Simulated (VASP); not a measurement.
# How long does r²SCAN take for ZrVGa?

The system is a crystal of composition ZrVGa. A run at the r²SCAN level (6 atoms, 9×9×5 k mesh) took 12 min in VASP, with 1 MPI rank on an Intel Xeon Platinum 8259CL (Cascade Lake).

Cell: 6 atoms, space group P4/nmm, edges of 3.756, 3.756 and 7.331 Å, angles of 90°, 17.24 Å³ per atom. Single point with forces and stress, run with VASP 6.6.1. Settings: plane waves to 520 eV with PAW (Ga_d, V_sv, Zr_sv); a 9×9×5 k mesh; no spin polarisation. r²SCAN took 12 min with 1 MPI rank on an Intel Xeon Platinum 8259CL (Cascade Lake). Result: no gap, pressure −0.4 GPa, largest force 0.577 eV/Å.

The forces show that the atoms are well away from equilibrium. The time of r²SCAN includes a first step with PBE, which took 3.4 min.

Another cell: 6 atoms, space group P4/nmm, edges of 3.806, 3.806 and 7.428 Å, angles of 90°, 17.93 Å³ per atom. Single point with forces, stress and populations, run with VASP 6.6.1. Settings: plane waves to 500 eV with PAW (Ga_d, V_sv, Zr_sv); a 7×7×4 k mesh; noncollinear spin. PBE+SOC took 8.6 min with 1 MPI rank on an AMD EPYC (Zen 5). Result: pressure −4.0 GPa, largest force 0.540 eV/Å.

The forces show that the atoms are well away from equilibrium.

Each step of the r²SCAN run was launched with `mpirun -np 1 vasp_std > vasp.out`.

Each time is the wall time of a single run on a host shared with other jobs, which makes it rough. The results hold for the settings shown, and need not be converged.
